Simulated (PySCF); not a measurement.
# Timings for CH4B3Cl3: B97-D, PBE0 and more

CH4B3Cl3 (SMILES BC(BCl)B(Cl)Cl) has 11 atoms, and is taken here as neutral and with spin multiplicity 1. An NMR calculation at the PBE0/pcSseg-1 level (160 basis functions) needed 15 s in PySCF, on 1 thread of an Arm Neoverse V2. Every run below took under a minute.

Neighbour distances: B–Cl 1.75 to 1.76 Å, B–C 1.56 Å, C–H 1.10 Å, B–H 1.20 to 1.21 Å. NMR calculations, run with PySCF 2.14.0 (with in-house routines). Settings: pcSseg-1 (160 functions); density fitting. Hardware for each run: 1 thread of an Arm Neoverse V2.

| Method | Mean C shielding (ppm) | Mean H shielding (ppm) | HOMO–LUMO gap (eV) | Wall time |
| --- | --- | --- | --- | --- |
| B97-D | 84.9 | 24.74 | 4.42 | 19 s |
| BLYP | 73.2 | 24.57 | 4.25 | 19 s |
| PBE0 | 87.3 | 24.37 | 6.49 | 15 s |
| WP04 | 88.9 | 25.52 | 5.83 | 15 s |
| mPW1PW91 | 87.5 | 24.48 | 6.54 | 15 s |

At the same numerical settings on the same kind of machine, PBE0 took about 0.76 times as long as B97-D. A ratio under one can come from fewer iterations or a quieter host.

Times are wall-clock times, each measured once on a host shared with other jobs, which makes it rough. The results hold for the settings shown, and need not be converged.
